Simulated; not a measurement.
The cost of calculations on C2H3AlBrF

C2H3AlBrF (SMILES FC(Br)=[CH][AlH2]) has 8 atoms, and is taken here as neutral and with spin multiplicity 1. A run at the CCSD(T)/def2-TZVPP level (225 basis functions) finished in 2.2 min, on 4 threads of an Arm Neoverse V2. Every run below took under five minutes.

Neighbour distances include: C–Br 1.88 Å, Al–C 1.94 Å, C–F 1.32 Å, C–C 1.32 Å. Single points, run with an electronic-structure code. Each run used 4 threads of an Arm Neoverse V2.

Method        Basis                       Energy (hartree)  Correlation energy (hartree)  HOMO–LUMO gap (eV)  Dipole (D)  Wall time  Notes
LDA           def2-TZVPP (225 functions)  −2988.51828       –                             3.81                –           1.1 s
BLYP-D4       def2-TZVPP (225 functions)  −2994.49133       –                             3.81                –           1.7 s
B97M-V        def2-TZVPP (225 functions)  −2993.93774       –                             4.26                –           7.0 s
r²SCAN-D4     def2-TZVPP (225 functions)  −2994.35688       –                             4.33                0.85        4.0 s      also forces
CAM-B3LYP-D4  def2-TZVPP (225 functions)  −2994.55416       –                             7.97                –           3.2 s
HSE06-D4      def2-TZVPP (225 functions)  −2993.87560       –                             5.00                –           2.9 s
PBE0-D4       def2-TZVPP (225 functions)  −2993.88581       –                             5.76                –           2.5 s
PBE-QIDH      def2-TZVPP (225 functions)  −2993.45528       –                             –                   –           6.5 s      17 frozen orbitals
MP2           cc-pVTZ (209 functions)     −2992.13905       −0.80542                      –                   –           2.5 s      22 frozen orbitals
RPA@PBE       def2-TZVPP (225 functions)  −2992.67303       −1.44678                      –                   –           6.5 s      17 frozen orbitals
CCSD(T)       def2-TZVPP (225 functions)  −2992.27465       −0.98188                      –                   –           2.2 min    17 frozen orbitals

On like hardware and at like settings, PBE-QIDH/def2-TZVPP took about 6.2 times as long as LDA/def2-TZVPP, RPA@PBE/def2-TZVPP about 6.2 times and CCSD(T)/def2-TZVPP about 120 times. No ratio to LDA/def2-TZVPP is drawn for r²SCAN-D4/def2-TZVPP or MP2/cc-pVTZ, since the runs differ in settings.

The CCSD(T)/def2-TZVPP run was launched with:
    dft run in.yaml --threads 4 --pin off --events-out ev --progress --plain --max-ram 10444MiB

Each time is the wall time of a single run on a host shared with other jobs, which makes it rough. The program was a development build of December 2026, and later builds may differ in speed. Unless noted, its times include a search for a lower state from other starts. The results hold for the settings shown, and need not be converged.
